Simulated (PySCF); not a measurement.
# C6H13FSi at 2 levels of theory: results, times and hardware

C6H13FSi (SMILES FCC1CCC[SiH2]C1) has 21 atoms, and is taken here as neutral and with spin multiplicity 1. An NMR calculation at the B3LYP/pcSseg-1 level (208 basis functions) took 45 s in PySCF, on 1 thread of an Intel Xeon Platinum 8259CL (Cascade Lake). Every run below took under a minute.

Neighbour distances include: Si–C 1.88 Å, C–F 1.38 Å, C–C 1.52 to 1.54 Å, Si–H 1.50 Å. NMR calculations, computed with PySCF 2.14.0 (with in-house routines). Settings: pcSseg-1 (208 functions); density fitting. Hardware for each run: 1 thread of an Intel Xeon Platinum 8259CL (Cascade Lake).
- B3LYP: 45 s; mean C shielding 142.3 ppm, mean H shielding 29.30 ppm, HOMO–LUMO gap 8.62 eV
- PBE0 (also field gradients): 52 s; mean C shielding 149.2 ppm, mean H shielding 29.19 ppm, HOMO–LUMO gap 9.09 eV

No cost ratio is given, since the runs differ in settings.

Each time is the wall time of a single run on a host shared with other jobs, which makes it rough. Results belong to these settings; their convergence is not shown here.
